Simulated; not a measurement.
# Ru5: results and run times by method

Ru5 has 5 atoms, and is taken here with a charge of −1 and with spin multiplicity 6, which need not be its ground state. A run at the MP2/def2-TZVPD level (200 basis functions) took 54 s, on 4 threads of an Arm Neoverse V2, building on an earlier run. Every run below took under five minutes.

Neighbour distances: Ru–Ru 2.25 to 3.33 Å. Single points, computed with an electronic-structure code. Settings: unrestricted; no search from other starts. Each one ran with 4 threads of an Arm Neoverse V2.

| Method | Basis | Energy (hartree) | Correlation energy (hartree) | Wall time | Notes |
| --- | --- | --- | --- | --- | --- |
| PBE-D4 | def2-TZVPD (200 functions) | −474.76568 | – | 32 s | core potential; started from an earlier run |
| revPBE-D4 | def2-TZVPD (200 functions) | −474.93829 | – | 37 s | core potential; started from an earlier run |
| r²SCAN-D4 | def2-TZVPD (200 functions) | −474.76012 | – | 68 s | core potential; started from an earlier run |
| HF | STO-3G (135 functions) | −21988.54980 | – | 1.8 min |  |
| PBE0-D4 | def2-TZVPD (200 functions) | −474.41456 | – | 41 s | core potential; started from an earlier run |
| PBE-QIDH | def2-TZVPD (200 functions) | −473.77640 | – | 98 s | no frozen orbitals; core potential; started from an earlier run |
| MP2 | def2-TZVPD (200 functions) | −472.66479 | −2.26673 | 54 s | no frozen orbitals; core potential; started from an earlier run |

No ratio to PBE-D4/def2-TZVPD is drawn for the higher levels, because of a start from an earlier run. The highest filled level lies above zero in at least one run, where the extra charge is then held only by the finite basis. ⟨S²⟩ of the unrestricted determinant reaches 17.38, against 8.75 for a pure spin state.

The MP2/def2-TZVPD run was launched with `dft run in.yaml --threads 4 --pin off --events-out ev --progress --plain --max-ram 4787MiB`.

Times are wall-clock times, each measured once on a shared host, where other jobs can slow it. The program was a development build of December 2026, and later builds may differ in speed. Results belong to these settings; their convergence is not shown here.
